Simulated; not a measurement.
# Mg4Te3S: results and run times by method

The system is a crystal of composition Mg4Te3S. A run at the HSE06 level (8 atoms, 6×6×2 k mesh) needed 4.3 min, on 4 threads of an Arm Neoverse V1. Every run below took under five minutes.

Cell: 8 atoms, space group P3m1, edges of 4.439, 4.439 and 14.432 Å, angles of 90°, 90° and 120°, 30.79 Å³ per atom. Single points with forces, stress and bands on a path, computed with an electronic-structure code. Settings: a 6×6×2 k mesh; no spin polarisation. Each one ran with 4 threads of an Arm Neoverse V1.
- PBE (plane waves to 420 eV with PAW): 20 s; gap 1.91 eV, pressure 0.8 GPa, largest force 0.068 eV/Å
- r²SCAN (plane waves to 500 eV with PAW; also fields on a grid): 14 s; gap 2.50 eV, pressure 0.0 GPa, largest force 0.000 eV/Å
- HSE06 (plane waves to 420 eV with PAW; also fields on a grid): 4.3 min; gap 2.72 eV, pressure −0.1 GPa, largest force 0.008 eV/Å
- PBE0 (plane waves to 420 eV with PAW; also fields on a grid): 4.5 min; gap 3.38 eV, pressure −0.1 GPa, largest force 0.012 eV/Å

No ratio to PBE is drawn for r²SCAN, HSE06 or PBE0, since the runs differ in settings. The gap is 0.81 eV wider with HSE06 than with PBE.

Starting cell: 8 atoms, space group P3m1, edges of 4.469, 4.469 and 14.514 Å, angles of 90°, 90° and 120°, 31.37 Å³ per atom. Relaxation of cell and atoms, run with an electronic-structure code. Settings: plane waves to 500 eV with PAW; a 6×6×2 k mesh; no spin polarisation. r²SCAN took 47 s on 4 threads of an Arm Neoverse V1. Result: relaxed volume 30.79 Å³/atom, gap 2.50 eV.

The HSE06 run was launched with `dft run input.yaml --threads 4 --pin off --max-ram 5529MiB --backend cpu --events-out ev --progress --plain --runs-dir out`.

Times are wall-clock times, each measured once on a shared host, where other jobs can slow it. The times of the program are those of a development build of December 2026. Gaps are read on the k mesh, which can miss the band edges. The results hold for the settings shown, and need not be converged.
